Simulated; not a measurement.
What PBEsol and HSE06 cost for B31P33

The system is a supercell of composition B31P33 with a charge of +1 per cell. A run at the HSE06 level (64 atoms, 1×1×1 shifted k mesh) needed 47 s, on one NVIDIA H100 GPU and 2 threads of an AMD EPYC 7R13 (Zen 3). Every run below took under a minute.

Cell: 64 atoms, edges of 9.040 Å, angles of 90°, 11.54 Å³ per atom. Single point with forces, populations and analysis of states, computed with an electronic-structure code. Settings: plane waves to 420 eV with PAW; a 1×1×1 shifted k mesh; spin-polarised; symmetry off. HSE06 took 47 s on one NVIDIA H100 GPU and 2 threads of an AMD EPYC 7R13 (Zen 3). Result: largest force 0.234 eV/Å.

At one k point in this cell, the results of HSE06 may be off.

Starting cell: 64 atoms, edges of 9.040 Å, angles of 90°, 11.54 Å³ per atom. Its atoms' positions may differ from those above. Relaxation of the atoms, computed with an electronic-structure code. Further output: populations. Settings: plane waves to 420 eV with PAW; a 1×1×1 shifted k mesh; spin-polarised; symmetry off. PBEsol took 40 s on 7 threads of an Arm Neoverse V2. Result: gap 0.16 eV, net moment 1.00 μB.

The HSE06 run was launched with:
    dft run in.yaml --threads 2 --pin off --max-ram 30400MiB --runs-dir r --events-out ev --progress --plain --backend cuda --devices 0, --max-vram 18GiB

Each time is the wall time of a single run on a shared host, where other jobs can slow it. Other jobs may have used the GPU too. The times of the program are those of a development build of December 2026. With spin, its times can include a search for a lower state. Gaps lie between the cell's highest filled and lowest empty level on the k mesh. The results hold for the settings shown, and need not be converged.
